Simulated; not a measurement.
# ZrO2 at 2 levels of theory: results, times and hardware

The system is a periodic cell of composition ZrO2. A run at the PBE0 level (96 atoms, 1×1×1 k mesh) took 12 min, on 7 threads of an Arm Neoverse V2.

Cell: 96 atoms, space group P1, edges of 10.513, 10.100 and 10.617 Å, angles of 90°, 11.74 Å³ per atom. Single points with forces, populations and analysis of states, run with an electronic-structure code. Settings: plane waves to 420 eV with PAW; a 1×1×1 k mesh; no spin polarisation. Each one ran with 7 threads of an Arm Neoverse V2.
- PBEsol (also stress): 31 s; gap 2.23 eV, largest force 13.834 eV/Å
- PBE0: 12 min; gap 4.43 eV, largest force 13.985 eV/Å

No cost ratio is given, since the runs differ in settings. From PBEsol to PBE0 the gap goes from 2.23 to 4.43 eV. The forces show that the atoms are well away from equilibrium.

The PBE0 run was launched with `dft run in.yaml --threads 7 --pin off --max-ram 13300MiB --runs-dir r --events-out ev --progress --plain`.

Each time is the wall time of a single run on a shared host, where other jobs can slow it. The times of the program are those of a development build of December 2026. Gaps are read on the k mesh, which can miss the band edges. Results belong to these settings; their convergence is not shown here.
